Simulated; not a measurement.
# Timings for C6H21GaN2: PBE, PBE-QIDH and more

C6H21GaN2 has 30 atoms, and is taken here with a charge of −1 and with spin multiplicity 2. A run at the PBE-QIDH/def2-TZVP level (422 basis functions) needed 5.9 min, on 4 threads of an Arm Neoverse V2, building on an earlier run.

Neighbour distances: Ga–N 2.35 Å, C–N 1.46 Å, Ga–H 1.61 Å, C–H 1.11 to 1.12 Å. Single points, computed with an electronic-structure code. Settings: def2-TZVP (422 functions); unrestricted; no search from other starts. Hardware for each run: 4 threads of an Arm Neoverse V2.
- PBE-D4 (started from an earlier run): 20 s; energy −2274.91153 hartree
- PBE0-D4: 49 s; energy −2274.99315 hartree
- PBE-QIDH (17 frozen orbitals; started from an earlier run): 5.9 min; energy −2274.56677 hartree

No ratio to PBE-D4 is drawn for PBE0-D4 or PBE-QIDH, because of different settings or a start from an earlier run. The highest filled level lies above zero in at least one run, where the extra charge is then held only by the finite basis.

The PBE-QIDH run was launched with `dft run in.yaml --threads 4 --pin off --events-out ev --progress --plain --max-ram 6963MiB`.

Each time is the wall time of a single run on a shared host, where other jobs can slow it. The times of the program are those of a development build of December 2026. Results belong to these settings; their convergence is not shown here.
